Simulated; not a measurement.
# What PBE and HSE06 cost for Ga16SiN15

The system is a supercell of composition Ga16SiN15 with a charge of +1 per cell. A run at the HSE06 level (32 atoms, 1×1×1 shifted k mesh) took 39 s, on 8 threads of an Intel Xeon Platinum 8259CL (Cascade Lake), building on an earlier run. Every run below took under a minute.

Cell: 32 atoms, edges of 6.437, 6.437 and 10.487 Å, angles of 90°, 90° and 120°, 11.76 Å³ per atom. Single points with forces, computed with an electronic-structure code. Settings: a 1×1×1 shifted k mesh; no spin polarisation. Each one ran with 8 threads of an Intel Xeon Platinum 8259CL (Cascade Lake).

| Method | Basis | Gap (eV) | Largest force (eV/Å) | Wall time | Notes |
| --- | --- | --- | --- | --- | --- |
| PBE | PAW (an earlier set), 550 eV | 0.28 | 0.016 | 4.3 s |  |
| r²SCAN | PAW (an earlier set), 500 eV | 0.39 | 0.142 | 6.1 s |  |
| HSE06 | PAW (an earlier set), 420 eV | 1.04 | 0.322 | 39 s | started from an earlier run; also populations and analysis of states |

No ratio to PBE is drawn for r²SCAN or HSE06, since the runs differ in settings. At one k point in this cell, the results of HSE06 may be off.

The HSE06 run was launched with `dft run input.yaml --threads 8 --pin off --max-ram 18841MiB --backend cpu --events-out ev --progress --plain --runs-dir out`.

Each time is the wall time of a single run on a host shared with other jobs, which makes it rough. The times of the program are those of a development build of December 2026. Gaps lie between the cell's highest filled and lowest empty level on the k mesh. The 1×1×1 mesh is coarse, and a denser one would cost more. The results hold for the settings shown, and need not be converged.
